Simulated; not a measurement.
# Ni2O2: results and run times by method

Ni2O2 has 4 atoms, and is taken here with a charge of −1 and with spin multiplicity 4, which need not be its ground state. A run at the RPA@PBE/def2-TZVPD level (176 basis functions) took 16 s, on 4 threads of an Arm Neoverse V2, building on an earlier run. Every run below took under five minutes.

Neighbour distances: Ni–Ni 2.27 Å, Ni–O 1.77 to 1.92 Å. Single points, run with an electronic-structure code. Settings: def2-TZVPD (176 functions); unrestricted; no search from other starts; started from an earlier run. Each run used 4 threads of an Arm Neoverse V2.

| Method | Energy (hartree) | Correlation energy (hartree) | Wall time | Notes |
| --- | --- | --- | --- | --- |
| PBE-D4 | −3166.63783 | – | 16 s |  |
| revPBE-D4 | −3167.02229 | – | 15 s |  |
| r²SCAN-D4 | −3167.13806 | – | 23 s |  |
| HF | −3163.46734 | – | 61 s |  |
| BHLYP-D4 | −3166.98661 | – | 72 s |  |
| PBE0-D4 | −3166.55985 | – | 19 s |  |
| ωB97M-V | −3166.98465 | – | 82 s |  |
| MP2 | −3165.08717 | −1.61981 | 40 s | 12 frozen orbitals |
| RPA@PBE | −3165.64293 | −2.69449 | 16 s | 12 frozen orbitals |

No ratio to PBE-D4 is drawn for the higher levels, because of a start from an earlier run. The highest filled level lies above zero in at least one run, where the extra charge is then held only by the finite basis. ⟨S²⟩ of the unrestricted determinant reaches 4.77, against 3.75 for a pure spin state.

The RPA@PBE run was launched with `dft run in.yaml --threads 4 --pin off --events-out ev --progress --plain --max-ram 3916MiB`.

Times are wall-clock times, each measured once on a shared host, where other jobs can slow it. The program was a development build of December 2026, and later builds may differ in speed. Results belong to these settings; their convergence is not shown here.
